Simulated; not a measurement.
# C2H5F3Si at 2 levels of theory: results, times and hardware

C2H5F3Si (SMILES CC[Si](F)(F)F) has 11 atoms, and is taken here as neutral and with spin multiplicity 3, which need not be its ground state. A run at the HSE06-D4/pcseg-2 level (254 basis functions) finished in 11 s, on 4 threads of an Intel Xeon Platinum 8488C (Sapphire Rapids). Every run below took under a minute.

Neighbour distances: Si–F 1.58 Å, Si–C 1.83 Å, C–C 1.53 Å, C–H 1.09 to 1.10 Å. Single point, run with an electronic-structure code. Settings: pcseg-2 (254 functions); unrestricted. HSE06-D4 took 11 s on 4 threads of an Intel Xeon Platinum 8488C (Sapphire Rapids). Result: energy −667.82159 hartree.

Another geometry was used too. Neighbour distances: Si–F 1.59 Å, Si–C 1.88 Å, C–C 1.53 Å, C–H 1.09 Å. Single point, computed with an electronic-structure code. Settings: def2-SVP (113 functions); unrestricted; no search from other starts. r²SCAN-D4 took 2.0 s on 2 threads of an Intel Xeon 6975P-C (Granite Rapids). Result: energy −667.54301 hartree.

The HSE06-D4/pcseg-2 run was launched with `dft run in.yaml --threads 4 --pin off --events-out ev --progress --plain --max-ram 10444MiB`.

Times are wall-clock times, each measured once on a shared host, where other jobs can slow it. The program was a development build of December 2026, and later builds may differ in speed. Unless noted, its times include a search for a lower state from other starts. The results hold for the settings shown, and need not be converged.
